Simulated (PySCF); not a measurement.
# What WP04 and B3LYP cost for C4H6NO2S2

C4H6NO2S2 (SMILES CS(=O)(=O)C(C#N)C[S-]) has 15 atoms, and is taken here with a charge of −1 and with spin multiplicity 1. A run at the B3LYP/def2-SVP level (164 basis functions) took 11 s in PySCF, on 1 thread of an Arm Neoverse V2. Every run below took under a minute.

Neighbour distances include: S–O 1.44 to 1.45 Å, C–S 1.80 to 1.84 Å, C–N 1.15 Å, C–C 1.42 to 1.53 Å. NMR calculation, computed with PySCF 2.14.0 (with in-house routines). Settings: pcSseg-1 (197 functions); density fitting; continuum solvent, acetone. WP04 took 26 s on 1 thread of an Arm Neoverse V2. Result: mean C shielding 104.9 ppm, mean H shielding 27.22 ppm, HOMO–LUMO gap 3.70 eV.

The geometry is the same as above. Single point, computed with PySCF 2.14.0 (with in-house routines). Settings: def2-SVP (164 functions); density fitting; continuum solvent, acetone. B3LYP took 11 s on 1 thread of an Arm Neoverse V2. Result: energy −1157.15454 hartree, HOMO–LUMO gap 4.35 eV.

Each time is the wall time of a single run on a host shared with other jobs, which makes it rough. Results belong to these settings; their convergence is not shown here.
